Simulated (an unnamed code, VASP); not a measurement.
# CCl2F2 at 2 levels of theory: results, times and hardware

The system is a crystal of composition CCl2F2. A relaxation of cell and atoms at the r²SCAN+rVV10 level (10 atoms, 6×6×6 k mesh) needed 59 s in the unnamed code, on 4 threads of an Arm Neoverse V2.

Starting cell: 10 atoms, space group I4_1/amd, edges of 6.826 Å, angles of 134.3°, 134.3° and 66.7°, 16.06 Å³ per atom. Relaxation of cell and atoms, run with the unnamed code. Further output: fields on a grid. Settings: plane waves to 500 eV with PAW; a 6×6×6 k mesh; no spin polarisation. r²SCAN+rVV10 took 59 s on 4 threads of an Arm Neoverse V2. Result: relaxed volume 15.92 Å³/atom, no gap.

The cell is the same as at the start above. Single point with forces and stress, computed with VASP 6.6.1. Settings: plane waves to 520 eV with PAW (C, Cl, F); a 6×6×6 k mesh; no spin polarisation; PBEsol. Result: no gap, pressure 0.9 GPa, largest force 0.771 eV/Å.

The forces show that the atoms are well away from equilibrium.

The r²SCAN+rVV10 run was launched with `dft run input.yaml --threads 4 --pin off --max-ram 4608MiB --backend cpu --events-out ev --progress --plain --runs-dir out`.

Each time is the wall time of a single run on a host shared with other jobs, which makes it rough. The times of the unnamed code are those of a development build of December 2026. Results belong to these settings; their convergence is not shown here.
